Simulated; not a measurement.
# Timings for LiNH2S2O: HF and r²SCAN

LiNH2S2O has 7 atoms, and is taken here as neutral and with spin multiplicity 1. A run at the r²SCAN-D4/def2-SVP level (83 basis functions) took 1.8 s, on 2 threads of an Arm Neoverse V1.

Neighbour distances include: S–S 1.92 Å, S–O 1.88 Å, N–S 1.56 Å, Li–S 2.37 to 2.82 Å. Single points, computed with an electronic-structure code. Hardware for each run: 2 threads of an Arm Neoverse V1.

| Method | Basis | Energy (hartree) | Wall time | Notes |
| --- | --- | --- | --- | --- |
| r²SCAN-D4 | def2-SVP (83 functions) | −934.61473 | 1.8 s | no search from other starts |
| HF | STO-3G (35 functions) | −922.35494 | 0.14 s |  |

No ratio is drawn from the two times, since the runs differ in settings.

The r²SCAN-D4/def2-SVP run was launched with `dft run input.yaml --threads 2 --pin off --max-ram 4350MiB --events-out events.jsonl --progress --plain --runs-dir runs`.

Each time is the wall time of a single run on a host shared with other jobs, which makes it rough. The times of the program are those of a development build of December 2026. Unless noted, its times include a search for a lower state from other starts. Results belong to these settings; their convergence is not shown here.
